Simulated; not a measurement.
# How long does HSE06 take for Hf31AsO64?

The system is a supercell of composition Hf31AsO64 with a charge of −1 per cell. A run at the HSE06 level (96 atoms, 1×1×1 k mesh) needed 32 s, on one NVIDIA H100 GPU and 4 threads of an AMD EPYC 7R13 (Zen 3), building on an earlier run. Every run below took under a minute.

Cell: 96 atoms, edges of 10.323, 10.425 and 10.705 Å, angles of 90°, 99.7° and 90°, 11.83 Å³ per atom. Single points with forces, run with an electronic-structure code. Settings: no spin polarisation. Hardware for each run: one NVIDIA H100 GPU and 4 threads of an AMD EPYC 7R13 (Zen 3).

| Method | Basis | k mesh | Gap (eV) | Largest force (eV/Å) | Wall time | Notes |
| --- | --- | --- | --- | --- | --- | --- |
| PBE | PAW (an earlier set), 420 eV | 2×2×2 shifted | 3.57 | 0.037 | 16 s | started from an earlier run; also populations and analysis of states |
| r²SCAN | PAW (an earlier set), 500 eV | 1×1×1 | 3.89 | 0.800 | 4.3 s |  |
| HSE06 | PAW (an earlier set), 420 eV | 1×1×1 | 4.78 | 0.987 | 32 s | started from an earlier run; also populations and analysis of states |

No ratio to PBE is drawn for r²SCAN or HSE06, since the runs differ in settings.

Times are wall-clock times, each measured once on a host shared with other jobs, which makes it rough. Other jobs may have used the GPU too. The program was a development build of December 2026, and later builds may differ in speed. Gaps lie between the cell's highest filled and lowest empty level on the k mesh. Results belong to these settings; their convergence is not shown here.
